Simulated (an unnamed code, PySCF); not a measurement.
# C4H2F4 at 13 levels of theory: results, times and hardware

C4H2F4 (SMILES FC=CC(F)=C(F)F) has 10 atoms, and is taken here as neutral and with spin multiplicity 1. A run at the CCSD(T)/def2-TZVPP level (276 basis functions) took 2.8 min in the unnamed code, on 4 threads of an AMD EPYC 9R45 (Zen 5).

Neighbour distances: C–F 1.31 to 1.34 Å, C–C 1.33 to 1.44 Å, C–H 1.08 Å. Single points, computed with the unnamed code. Each one ran with 4 threads of an AMD EPYC 9R45 (Zen 5).

| Method | Basis | Energy (hartree) | Correlation energy (hartree) | HOMO–LUMO gap (eV) | Dipole (D) | Wall time | Notes |
| --- | --- | --- | --- | --- | --- | --- | --- |
| LDA | def2-TZVPP (276 functions) | −549.25645 | – | 3.78 | – | 0.55 s |  |
| revPBE-D4 | def2-TZVPP (276 functions) | −553.01954 | – | 3.84 | – | 0.85 s |  |
| B97M-V | def2-TZVPP (276 functions) | −553.03199 | – | 4.30 | – | 2.9 s |  |
| r²SCAN-D4 | def2-TZVPP (276 functions) | −552.92222 | – | 4.16 | 0.18 | 1.6 s | also forces |
| HSE06-D4 | def2-TZVPP (276 functions) | −552.59072 | – | 5.11 | – | 1.4 s |  |
| LC-ωPBE | def2-TZVPP (276 functions) | −552.83754 | – | 10.63 | – | 1.2 s |  |
| PBE0-D4 | def2-TZVPP (276 functions) | −552.61475 | – | 5.88 | – | 1.2 s |  |
| B2PLYP | def2-TZVPP (276 functions) | −552.82453 | – | – | – | 2.7 s | 8 frozen orbitals |
| MP2 | def2-QZVPP (516 functions) | −552.31261 | −1.73729 | – | – | 11 s | 8 frozen orbitals |
| RPA@PBE | def2-TZVPP (276 functions) | −552.88721 | −2.43458 | – | – | 2.5 s | 8 frozen orbitals |
| CCSD(T) | def2-TZVPP (276 functions) | −552.23171 | −1.68025 | – | – | 2.8 min | 8 frozen orbitals |

At the same numerical settings on the same kind of machine, B2PLYP/def2-TZVPP took about as long as B97M-V/def2-TZVPP, RPA@PBE/def2-TZVPP about 0.88 times as long and CCSD(T)/def2-TZVPP about 59 times as long. A ratio under one can come from fewer iterations or a quieter host. No ratio to B97M-V/def2-TZVPP is drawn for MP2/def2-QZVPP, since the runs differ in settings.

Another geometry was used too. Neighbour distances: C–F 1.30 to 1.33 Å, C–C 1.34 to 1.44 Å, C–H 1.09 Å. NMR calculations, computed with PySCF 2.14.0 (with in-house routines). Settings: pcSseg-1 (146 functions); density fitting. Each one ran with 1 thread of an Arm Neoverse V1.

| Method | Mean C shielding (ppm) | Mean H shielding (ppm) | HOMO–LUMO gap (eV) |
| --- | --- | --- | --- |
| PBE | 42.8 | 25.43 | 3.75 |
| WP04 | 31.8 | 25.87 | 4.79 |

The CCSD(T)/def2-TZVPP run was launched with `dft run in.yaml --threads 4 --pin off --events-out ev --progress --plain --max-ram 11315MiB`.

Times are wall-clock times, each measured once on a host shared with other jobs, which makes it rough. The times of the unnamed code are those of a development build of December 2026. Unless noted, its times include a search for a lower state from other starts. The results hold for the settings shown, and need not be converged.
